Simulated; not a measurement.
# How long does CCSD(T) take for CH3ClF2OSi?

CH3ClF2OSi (SMILES O[Si](F)(F)CCl) has 9 atoms, and is taken here as neutral and with spin multiplicity 1. A run at the CCSD(T)/def2-TZVPP level (250 basis functions) took 3.4 min, on 4 threads of an Arm Neoverse V1. Every run below took under five minutes.

Neighbour distances include: Si–F 1.58 Å, C–Cl 1.79 Å, Si–O 1.61 Å, Si–C 1.86 Å. Single points, computed with an electronic-structure code. Each one ran with 4 threads of an Arm Neoverse V1.

| Method | Basis | Energy (hartree) | Correlation energy (hartree) | HOMO–LUMO gap (eV) | Dipole (D) | Wall time | Notes |
| --- | --- | --- | --- | --- | --- | --- | --- |
| BLYP-D4 | def2-TZVPP (250 functions) | −1064.85154 | – | 6.11 | – | 2.3 s |  |
| revPBE-D4 | def2-TZVPP (250 functions) | −1064.64838 | – | 6.17 | – | 2.1 s |  |
| B97M-V | def2-TZVPP (250 functions) | −1064.60142 | – | 6.87 | – | 9.5 s |  |
| r²SCAN-D4 | def2-TZVPP (250 functions) | −1064.69667 | – | 6.74 | 1.58 | 5.0 s | also forces |
| CAM-B3LYP-D4 | def2-TZVPP (250 functions) | −1064.83233 | – | 11.16 | – | 3.8 s |  |
| HSE06-D4 | def2-TZVPP (250 functions) | −1064.27595 | – | 7.84 | – | 3.6 s |  |
| PBE0-D4 | def2-TZVPP (250 functions) | −1064.30401 | – | 8.63 | – | 3.3 s |  |
| PBE-QIDH | def2-TZVPP (250 functions) | −1064.09850 | – | – | – | 6.0 s | 14 frozen orbitals |
| MP2 | def2-QZVPP (458 functions) | −1063.52529 | −1.31734 | – | – | 20 s | 14 frozen orbitals |
| RPA@PBE | def2-TZVPP (250 functions) | −1063.96601 | −1.86913 | – | – | 4.9 s | 14 frozen orbitals |
| CCSD(T) | def2-TZVPP (250 functions) | −1063.45142 | −1.28111 | – | – | 3.4 min | 14 frozen orbitals |

At the same numerical settings on the same kind of machine, PBE-QIDH/def2-TZVPP took about 2.7 times as long as BLYP-D4/def2-TZVPP, RPA@PBE/def2-TZVPP about 2.2 times and CCSD(T)/def2-TZVPP about 89 times. No ratio to BLYP-D4/def2-TZVPP is drawn for r²SCAN-D4/def2-TZVPP or MP2/def2-QZVPP, since the runs differ in settings.

The CCSD(T)/def2-TZVPP run was launched with `dft run in.yaml --threads 4 --pin off --events-out ev --progress --plain --max-ram 10444MiB`.

Each time is the wall time of a single run on a host shared with other jobs, which makes it rough. The times of the program are those of a development build of December 2026. Unless noted, its times include a search for a lower state from other starts. Results belong to these settings; their convergence is not shown here.
